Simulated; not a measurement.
# Al2Te2: results and run times by method

Al2Te2 has 4 atoms, and is taken here with a charge of −1 and with spin multiplicity 2. A run at the PBE-QIDH/def2-SVP level (88 basis functions) needed 12 s, on 4 threads of an Arm Neoverse V1. Every run below took under a minute.

Neighbour distances: Al–Te 2.58 Å. Single points, run with an electronic-structure code. Settings: unrestricted; no search from other starts; core potential. Each run used 4 threads of an Arm Neoverse V1.
- PBE-D4 (def2-TZVPD, 204 functions; started from an earlier run): 6.0 s; energy −1020.84947 hartree
- r²SCAN-D4 (def2-TZVPD, 204 functions; started from an earlier run): 13 s; energy −1021.27754 hartree
- PBE0-D4 (def2-TZVPD, 204 functions): 9.5 s; energy −1020.92527 hartree
- PBE-QIDH (def2-SVP, 88 functions; 18 frozen orbitals): 12 s; energy −1019.96110 hartree

No ratio to PBE-D4/def2-TZVPD is drawn for r²SCAN-D4/def2-TZVPD, PBE0-D4/def2-TZVPD or PBE-QIDH/def2-SVP, because of different settings or a start from an earlier run. The highest filled level lies above zero in at least one run, where the extra charge is then held only by the finite basis.

The PBE-QIDH/def2-SVP run was launched with `dft run in.yaml --threads 4 --pin off --events-out ev --progress --plain --max-ram 4787MiB`.

Times are wall-clock times, each measured once on a host shared with other jobs, which makes it rough. The times of the program are those of a development build of December 2026. The results hold for the settings shown, and need not be converged.
